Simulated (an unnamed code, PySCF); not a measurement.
C6H7N: results and run times by method

C6H7N (SMILES C=CC(C#N)=CC) has 14 atoms, and is taken here as neutral and with spin multiplicity 1. An NMR calculation at the PBE0/pcSseg-1 level (154 basis functions) finished in PySCF, on 1 thread of an Intel Xeon Platinum 8488C (Sapphire Rapids).

Neighbour distances: C–N 1.15 Å, C–C 1.33 to 1.48 Å, C–H 1.08 to 1.09 Å. Single points, computed with the unnamed code. Each one ran with 4 threads of an Arm Neoverse V1.

Method     Basis                     Energy (hartree)  Wall time  Notes
r²SCAN-D4  def2-SVP (133 functions)  −287.16213        1.6 s      no search from other starts
HF         STO-3G (42 functions)     −282.15400        0.14 s

No ratio is drawn from the two times, since the runs differ in settings.

Another geometry was used too. Neighbour distances: C–N 1.14 Å, C–C 1.32 to 1.51 Å, C–H 1.04 to 1.14 Å. The geometry need not be a minimum. NMR calculation, run with PySCF 2.14.0 (with in-house routines). Settings: pcSseg-1 (154 functions); density fitting; PBE0. Result: mean C shielding 70.8 ppm, mean H shielding 26.76 ppm, HOMO–LUMO gap 5.67 eV.

The r²SCAN-D4/def2-SVP run was launched with:
    dft run input.yaml --threads 4 --pin off --max-ram 8700MiB --events-out events.jsonl --progress --plain --runs-dir runs

Each time is the wall time of a single run on a host shared with other jobs, which makes it rough. The unnamed code was a development build of December 2026, and later builds may differ in speed. Unless noted, its times include a search for a lower state from other starts. The results hold for the settings shown, and need not be converged.
